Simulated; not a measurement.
# Timings for CdIn2Se4: PBE, HSE06 and more

The system is a crystal of composition CdIn2Se4. A run at the HSE06 level (7 atoms, 4×4×4 k mesh) took 5.4 min, on 4 threads of an Arm Neoverse V1. Every run below took under ten minutes.

Cell: 7 atoms, space group P-42m, edges of 5.835, 5.835 and 6.030 Å, angles of 90°, 29.33 Å³ per atom. Single points with forces, stress and bands on a path, run with an electronic-structure code. Settings: a 4×4×4 k mesh; no spin polarisation.
- PBE (plane waves to 420 eV with PAW): 9.8 s on 2 threads of an Arm Neoverse V2; gap 0.94 eV, pressure 1.7 GPa, largest force 0.213 eV/Å
- r²SCAN (plane waves to 500 eV with PAW): 16 s on 4 threads of an Arm Neoverse V1; gap 1.35 eV, pressure 0.0 GPa, largest force 0.000 eV/Å
- HSE06 (plane waves to 420 eV with PAW; also fields on a grid): 5.4 min on 4 threads of an Arm Neoverse V1; gap 1.78 eV, pressure 0.0 GPa, largest force 0.078 eV/Å
- PBE0 (plane waves to 420 eV with PAW): 5.4 min on 4 threads of an Arm Neoverse V1; gap 2.39 eV, pressure −0.1 GPa, largest force 0.088 eV/Å

No ratio to PBE is drawn for r²SCAN, HSE06 or PBE0, since the runs differ in hardware or settings. The gap is 0.84 eV wider with HSE06 than with PBE.

Starting cell: 7 atoms, space group P-42m, edges of 5.897, 5.897 and 6.086 Å, angles of 90°, 30.23 Å³ per atom. Relaxation of cell and atoms, run with an electronic-structure code. Further output: fields on a grid. Settings: plane waves to 500 eV with PAW; a 4×4×4 k mesh; no spin polarisation. r²SCAN took 76 s on 4 threads of an Arm Neoverse V1. Result: relaxed volume 29.33 Å³/atom, gap 1.35 eV.

The HSE06 run was launched with `dft run input.yaml --threads 4 --pin off --max-ram 5529MiB --backend cpu --events-out ev --progress --plain --runs-dir out`.

Times are wall-clock times, each measured once on a shared host, where other jobs can slow it. The program was a development build of December 2026, and later builds may differ in speed. Gaps are read on the k mesh, which can miss the band edges. Results belong to these settings; their convergence is not shown here.
